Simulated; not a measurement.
# Timings for C2H9AlB2: HF and r²SCAN

C2H9AlB2 (SMILES B[CH2][Al]([BH2])[CH3]) has 14 atoms, and is taken here as neutral and with spin multiplicity 1. A run at the r²SCAN-D4/def2-SVP level (119 basis functions) finished in 1.5 s, on 2 threads of an Intel Xeon Platinum 8488C (Sapphire Rapids). Every run below took under ten seconds.

Neighbour distances include: Al–C 2.00 to 2.04 Å, Al–B 2.09 Å, B–C 1.53 Å, C–H 1.10 Å. Single points, computed with an electronic-structure code. Each one ran with 2 threads of an Intel Xeon Platinum 8488C (Sapphire Rapids).

| Method | Basis | Energy (hartree) | HOMO–LUMO gap (eV) | Wall time | Notes |
| --- | --- | --- | --- | --- | --- |
| r²SCAN-D4 | def2-SVP (119 functions) | −373.39999 | 2.96 | 1.5 s | no search from other starts |
| HF | STO-3G (38 functions) | −367.80375 | – | 0.18 s |  |

No cost ratio is given, since the runs differ in settings.

The r²SCAN-D4/def2-SVP run was launched with `dft run input.yaml --threads 2 --pin off --max-ram 5220MiB --events-out events.jsonl --progress --plain --runs-dir runs`.

Each time is the wall time of a single run on a shared host, where other jobs can slow it. The program was a development build of December 2026, and later builds may differ in speed. Unless noted, its times include a search for a lower state from other starts. The results hold for the settings shown, and need not be converged.
